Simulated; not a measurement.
How long does CCSD(T) take for C4H6O4?

C4H6O4 has 14 atoms, and is taken here with a charge of +1 and with spin multiplicity 2. A run at the CCSD(T)/def2-TZVPP level (332 basis functions) needed 1.9 min, on one NVIDIA H100 GPU and 2 threads of an AMD EPYC 7R13 (Zen 3).

Neighbour distances: C–O 1.20 to 1.43 Å, C–C 1.54 Å, C–H 1.09 Å. Single points, run with an electronic-structure code. Settings: unrestricted. Hardware for each run: one NVIDIA H100 GPU and 2 threads of an AMD EPYC 7R13 (Zen 3).

Method     Basis                       Energy (hartree)  Correlation energy (hartree)  Wall time  Notes
PBE-D4     def2-TZVPP (332 functions)  −456.27966        –                             13 s
r²SCAN-D4  def2-TZVPP (332 functions)  −456.53914        –                             9.5 s
B3LYP-D4   def2-TZVPP (332 functions)  −456.77552        –                             9.0 s
PBE0-D4    def2-TZVPP (332 functions)  −456.25966        –                             8.0 s
ωB97M-V    def2-TZVPP (332 functions)  −456.59743        –                             21 s
B2PLYP     def2-TZVPP (332 functions)  −456.42899        –                             18 s       8 frozen orbitals
MP2        def2-QZVPP (636 functions)  −455.90377        −1.62629                      38 s       8 frozen orbitals
CCSD(T)    def2-TZVPP (332 functions)  −455.89203        −1.63521                      1.9 min    8 frozen orbitals

No ratio to PBE-D4/def2-TZVPP is drawn for the higher levels, because of different settings or searches for a lower state. The T1 diagnostic reaches 0.048, so coupled cluster is less dependable here than usual.

The CCSD(T)/def2-TZVPP run was launched with:
    dft run in.yaml --threads 2 --pin off --events-out ev --progress --plain --max-ram 32768MiB --backend cuda --devices 0, --max-vram 18GiB

Times are wall-clock times, each measured once on a host shared with other jobs, which makes it rough. Other jobs may have used the GPU too. The times of the program are those of a development build of December 2026. Unless noted, its times include a search for a lower state from other starts. The results hold for the settings shown, and need not be converged.
